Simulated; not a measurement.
How long does CCSD(T) take for C6H14FIn?

C6H14FIn (SMILES C[CH](C)[In]([F])[CH](C)C) has 22 atoms, and is taken here as neutral and with spin multiplicity 1. A run at the CCSD(T)/def2-TZVPP level (463 basis functions) needed 31 s, on one NVIDIA H100 GPU and 4 threads of an AMD EPYC 7R13 (Zen 3). Every run below took under a minute.

Neighbour distances: In–F 1.99 Å, In–C 2.16 to 2.17 Å, C–C 1.52 Å, C–H 1.09 to 1.10 Å. Single points, run with an electronic-structure code. Settings: core potential. Each run used one NVIDIA H100 GPU and 4 threads of an AMD EPYC 7R13 (Zen 3).

Method        Basis                       Energy (hartree)  Correlation energy (hartree)  HOMO–LUMO gap (eV)  Dipole (D)  Wall time  Notes
LDA           def2-TZVPP (463 functions)  −523.98764        –                             3.69                –           3.0 s
revPBE-D4     def2-TZVPP (463 functions)  −527.19583        –                             3.91                –           3.2 s
B97M-V        def2-TZVPP (463 functions)  −527.17742        –                             4.01                –           4.6 s
r²SCAN-D4     def2-TZVPP (463 functions)  −527.08909        –                             4.25                3.53        4.9 s      also forces
CAM-B3LYP-D4  def2-TZVPP (463 functions)  −527.03119        –                             7.62                –           2.9 s
HSE06-D4      def2-TZVPP (463 functions)  −526.80436        –                             4.86                –           5.5 s
PBE0-D4       def2-TZVPP (463 functions)  −526.82606        –                             5.61                –           2.9 s
B2PLYP        def2-TZVPP (463 functions)  −526.70524        –                             –                   –           4.4 s      11 frozen orbitals
MP2           def2-QZVPP (901 functions)  −526.06074        −1.89309                      –                   –           7.0 s      11 frozen orbitals
RPA@PBE       def2-TZVPP (463 functions)  −526.63770        −2.58317                      –                   –           5.5 s      11 frozen orbitals
CCSD(T)       def2-TZVPP (463 functions)  −525.88307        −1.73290                      –                   –           31 s       11 frozen orbitals

No ratio to LDA/def2-TZVPP is drawn for the higher levels, because of different settings or a GPU on a shared host.

The CCSD(T)/def2-TZVPP run was launched with:
    dft run in.yaml --threads 4 --pin off --events-out ev --progress --plain --max-ram 46080MiB --backend cuda --devices 0, --max-vram 37GiB

Times are wall-clock times, each measured once on a shared host, where other jobs can slow it. Other jobs may have used the GPU too. The program was a development build of December 2026, and later builds may differ in speed. Unless noted, its times include a search for a lower state from other starts. The results hold for the settings shown, and need not be converged.
